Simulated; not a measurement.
# C4H9FOSe at 3 levels of theory: results, times and hardware

C4H9FOSe (SMILES C[Se]COC(C)F) has 16 atoms, and is taken here as neutral and with spin multiplicity 1. A run at the CCSD(T)/def2-SVP level (161 basis functions) needed 79 s, on 4 threads of an Arm Neoverse V1.

Neighbour distances include: C–Se 1.96 to 1.98 Å, C–F 1.39 Å, C–O 1.38 to 1.41 Å, C–C 1.51 Å. Single points, run with an electronic-structure code. Each one ran with 4 threads of an Arm Neoverse V1.
- MP2 (def2-TZVPP, 360 functions; 15 frozen orbitals): 13 s; energy −2732.43335 hartree, correlation energy −1.45455 hartree
- CCSD(T) (def2-SVP, 161 functions; 15 frozen orbitals): 79 s; energy −2731.55521 hartree, correlation energy −1.26465 hartree

No ratio is drawn from the two times, since the runs differ in settings.

Another geometry was used too. Neighbour distances include: C–Se 1.95 to 1.99 Å, C–F 1.39 Å, C–O 1.38 to 1.39 Å, C–C 1.52 Å. Single point, run with an electronic-structure code. Settings: def2-SVP (161 functions); no search from other starts. r²SCAN-D4 took 2.4 s on 4 threads of an Arm Neoverse V1. Result: energy −2733.72626 hartree.

The CCSD(T)/def2-SVP run was launched with `dft run input.yaml --threads 4 --pin off --max-ram 7830MiB --events-out events.jsonl --progress --plain --runs-dir runs`.

Each time is the wall time of a single run on a shared host, where other jobs can slow it. The program was a development build of December 2026, and later builds may differ in speed. Unless noted, its times include a search for a lower state from other starts. The results hold for the settings shown, and need not be converged.
